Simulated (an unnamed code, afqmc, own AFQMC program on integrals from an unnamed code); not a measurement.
# What PBE and CCSDT(Q) cost for FeHO

FeHO has 3 atoms, and is taken here with a charge of +1 and with spin multiplicity 3, which need not be its ground state. A run at the CCSDT(Q)/def2-TZVP level (82 basis functions) took 73 s in the unnamed code, on one NVIDIA H100 GPU and 1 thread of an AMD EPYC 7R13 (Zen 3).

Neighbour distances: Fe–O 1.71 Å, O–H 0.97 Å. Single points, run with the unnamed code. Settings: unrestricted.

| Method | Basis | Energy (hartree) | Correlation energy (hartree) | Wall time | Hardware | Notes |
| --- | --- | --- | --- | --- | --- | --- |
| PBE | def2-SVP (50 functions) | −1338.65286 | – | 68 s | 1 thread, Arm Neoverse V1 |  |
| r²SCAN | def2-SVP (50 functions) | −1338.91642 | – | 3.8 min | 1 thread, Arm Neoverse V1 |  |
| HF | def2-SVP (50 functions) | −1337.32204 | – | 11 s | 1 thread, Arm Neoverse V1 |  |
| B3LYP | def2-SVP (50 functions) | −1338.99793 | – | 99 s | 1 thread, Arm Neoverse V1 |  |
| PBE0 | def2-SVP (50 functions) | −1338.66215 | – | 68 s | 1 thread, Arm Neoverse V1 |  |
| ωB97M-V | def2-SVP (50 functions) | −1338.86499 | – | 4.1 min | 1 thread, Arm Neoverse V1 |  |
| PBE-QIDH | def2-SVP (50 functions) | −1338.35094 | – | 1.7 min | 1 thread, Arm Neoverse V1 | 10 frozen orbitals |
| MP2 | def2-TZVPP (109 functions) | −1338.02608 | −0.43140 | 2.9 min | 1 thread, Intel Xeon Platinum 8259CL (Cascade Lake) | 10 frozen orbitals |
| RPA@PBE | def2-SVP (50 functions) | −1337.80936 | −0.57671 | 83 s | 1 thread, Arm Neoverse V1 | 10 frozen orbitals |

No ratio to PBE/def2-SVP is drawn for the higher levels, because of different hardware or settings or searches for a lower state. ⟨S²⟩ of the unrestricted determinant reaches 3.00, against 2.00 for a pure spin state.

The geometry is the same as above. Single point, run with afqmc (an in-house AFQMC program). Settings: def2-TZVP (82 functions); restricted open-shell; 14 correlated electrons; integrals made beforehand. AFQMC/HF (phaseless, with the HF trial state; statistical error 1.93 millihartree) result: energy −1338.00524 hartree.

Another geometry was used too. Neighbour distances: O–H 0.97 Å. No bond of normal length joins Fe and HO, which come within 2.69 Å. The geometry need not be a minimum. Single points, computed with the unnamed code. Settings: def2-TZVP (82 functions); unrestricted.

| Method | Energy (hartree) | Correlation energy (hartree) | Wall time | Hardware | Notes |
| --- | --- | --- | --- | --- | --- |
| PBE | −1338.85036 | – | 57 s | 1 thread, AMD EPYC 7R13 (Zen 3) |  |
| CCSDT(Q) | −1337.96510 | −0.38355 | 73 s | 1 × NVIDIA H100 + 1 thread, AMD EPYC 7R13 (Zen 3) | 10 frozen orbitals |

No ratio is drawn from the two times, since the runs differ in hardware. ⟨S²⟩ of the unrestricted determinant reaches 3.02, against 2.00 for a pure spin state.

The CCSDT(Q)/def2-TZVP run was launched with `dft run in.yaml --threads 1 --pin off --events-out ev --progress --plain --max-ram 24576MiB --backend cuda --devices 0, --max-vram 18GiB`.

Each time is the wall time of a single run on a host shared with other jobs, which makes it rough. Other jobs may have used the GPU too. The times of the unnamed code are those of a development build of December 2026. Unless noted, its times include a search for a lower state from other starts. Results belong to these settings; their convergence is not shown here.
